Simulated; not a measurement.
# How long does CCSDT(Q) take for CHGaP?

CHGaP has 4 atoms, and is taken here as neutral and with spin multiplicity 6, which need not be its ground state. A run at the CCSDT(Q)/cc-pVDZ level (64 basis functions) finished in 91 s, on 1 thread of an Arm Neoverse V2.

Neighbour distances: Ga–C 1.89 Å, C–P 1.70 Å, Ga–H 1.57 Å. Single points, run with an electronic-structure code. Hardware for each run: 1 thread of an Arm Neoverse V2.

| Method | Basis | Energy (hartree) | Correlation energy (hartree) | Dipole (D) | Wall time | Notes |
| --- | --- | --- | --- | --- | --- | --- |
| PBE | cc-pVDZ (64 functions) | −2304.07882 | – | – | 3.9 s | unrestricted |
| B97M-V | cc-pVDZ (64 functions) | −2304.12490 | – | – | 15 s | unrestricted |
| r²SCAN | cc-pVDZ (64 functions) | −2304.52927 | – | 0.43 | 7.5 s | unrestricted; also forces |
| HF | cc-pVDZ (64 functions) | −2302.20651 | – | – | 1.4 s | unrestricted |
| B3LYP | cc-pVDZ (64 functions) | −2304.64914 | – | – | 3.1 s | unrestricted |
| BHLYP | cc-pVDZ (64 functions) | −2304.54490 | – | – | 2.9 s | unrestricted |
| PBE0 | cc-pVDZ (64 functions) | −2304.15959 | – | 0.36 | 3.7 s | unrestricted; also forces |
| B2PLYP | cc-pVDZ (64 functions) | −2303.99198 | – | – | 3.5 s | 20 frozen orbitals; unrestricted |
| MP2 | cc-pVDZ (64 functions) | −2302.41603 | −0.22355 | – | 1.5 s | 15 frozen orbitals; restricted open-shell |
| RPA@PBE | cc-pVDZ (64 functions) | −2302.55915 | −0.39408 | – | 4.9 s | 20 frozen orbitals; unrestricted |
| MRCISD+Q(5,7) | STO-3G (33 functions) | −2275.85213 | – | – | 8.0 s | restricted open-shell |
| CCSD | cc-pVDZ (64 functions) | −2302.45853 | −0.25202 | – | 8.0 s | 15 frozen orbitals; unrestricted |
| CCSD(T) | cc-pVDZ (64 functions) | −2302.44414 | −0.23763 | – | 9.5 s | 20 frozen orbitals; unrestricted; also forces |
| CCSDT(Q) | cc-pVDZ (64 functions) | −2302.44595 | −0.23943 | – | 91 s | 20 frozen orbitals; unrestricted |

No ratio to PBE/cc-pVDZ is drawn for the higher levels, because of different settings or searches for a lower state. CCSDT(Q)/cc-pVDZ lies 1.81 millihartree below CCSD(T)/cc-pVDZ.

The CCSDT(Q)/cc-pVDZ run was launched with `dft run in.yaml --threads 1 --pin off --events-out ev --progress --plain --max-ram 2393MiB`.

Each time is the wall time of a single run on a shared host, where other jobs can slow it. The times of the program are those of a development build of December 2026. Unless noted, its times include a search for a lower state from other starts. The results hold for the settings shown, and need not be converged.
